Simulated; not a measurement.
# The cost of calculations on PtS2

PtS2 has 3 atoms, and is taken here with a charge of +1 and with spin multiplicity 2. A run at the PBE0-D4/def2-TZVP level (114 basis functions) finished in 2.9 s, on 4 threads of an Arm Neoverse V2, building on an earlier run. Every run below took under a minute.

Neighbour distances: Pt–S 2.08 Å. Single points, run with an electronic-structure code. Settings: def2-TZVP (114 functions); unrestricted; no search from other starts; core potential; started from an earlier run. Hardware for each run: 4 threads of an Arm Neoverse V2.
- BLYP-D4: 2.0 s; energy −915.44746 hartree
- PBE-D4 (also forces): 1.9 s; energy −915.15531 hartree
- r²SCAN-D4: 4.4 s; energy −915.43443 hartree
- PBE0-D4: 2.9 s; energy −915.13529 hartree
- ωB97X-V: 16 s; energy −915.23230 hartree

No ratio to PBE-D4 is drawn for r²SCAN-D4, PBE0-D4 or ωB97X-V, since the runs differ in settings. ⟨S²⟩ of the unrestricted determinant reaches 1.76, against 0.75 for a pure spin state.

The PBE0-D4 run was launched with `dft run in.yaml --threads 4 --pin off --events-out ev --progress --plain --max-ram 3916MiB`.

Times are wall-clock times, each measured once on a host shared with other jobs, which makes it rough. The times of the program are those of a development build of December 2026. Results belong to these settings; their convergence is not shown here.
